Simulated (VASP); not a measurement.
How long does r²SCAN take for Co6?

The system is a slab of composition Co6. A run at the r²SCAN level (6 atoms, 9×9×1 k mesh) needed 20 min in VASP, with 1 MPI rank on an AMD EPYC 9R45 (Zen 5).

Cell: 6 atoms, edges of 2.471, 2.471 and 25.110 Å, angles of 90°, 90° and 120°. Single points with forces, stress and populations, run with VASP 6.6.1. Settings: plane waves to 520 eV with PAW (Co); spin-polarised.

Method  k mesh   Gap (eV)  Largest force (eV/Å)  Net moment (μB)  Wall time  Hardware
PBE     12×12×1  none      0.498                 9.98             10 min     1 MPI rank, Intel Xeon Platinum 8259CL (Cascade Lake)
r²SCAN  9×9×1    none      0.628                 0.06             20 min     1 MPI rank, AMD EPYC 9R45 (Zen 5)

No cost ratio is given, since the runs differ in hardware and settings.

The r²SCAN run was launched with:
    mpirun -np 1 vasp_std > vasp.out

Times are wall-clock times, each measured once on a shared host, where other jobs can slow it. The results hold for the settings shown, and need not be converged.
